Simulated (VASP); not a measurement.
# VO at 2 levels of theory: results, times and hardware

The system is a periodic cell of composition VO. A run at the r²SCAN level (4 atoms, 3×3×3 k mesh) took 2.3 min in VASP, with 1 MPI rank on an Intel Xeon. Every run below took under five minutes.

Cell: 4 atoms, edges of 4.972 Å, angles of 33.6°, 8.37 Å³ per atom. Single point with forces, stress, populations and fields on a grid, run with VASP 6.6.1. Settings: plane waves to 660 eV with PAW (O, V_sv); a 3×3×3 k mesh; spin-polarised. r²SCAN took 2.3 min with 1 MPI rank on an Intel Xeon. Result: gap 1.18 eV, pressure 54.2 GPa, largest force 0.395 eV/Å.

The time of r²SCAN includes a first step with PBE, which took 42 s.

Another cell: 2 atoms, space group R3m, edges of 2.899 Å, angles of 60°, 8.62 Å³ per atom. Single point with forces, stress and populations, run with VASP 6.6.1. Settings: plane waves to 600 eV with PAW (O, V_sv); a 4×4×4 k mesh; spin-polarised. PBE+U (U = 3 eV on V) took 9.0 s with 1 MPI rank on an Intel Xeon Platinum 8488C (Sapphire Rapids). Result: no gap, pressure 67.8 GPa, largest force 1.002 eV/Å, net moment 2.90 μB.

The forces show that the atoms are well away from equilibrium.

Each step of the r²SCAN run was launched with `mpirun -np 1 vasp_std > vasp.out`.

Each time is the wall time of a single run on a shared host, where other jobs can slow it. Gaps are read on the k mesh, which can miss the band edges. The 3×3×3 and 4×4×4 meshes are coarse, and a denser one would cost more. The results hold for the settings shown, and need not be converged.
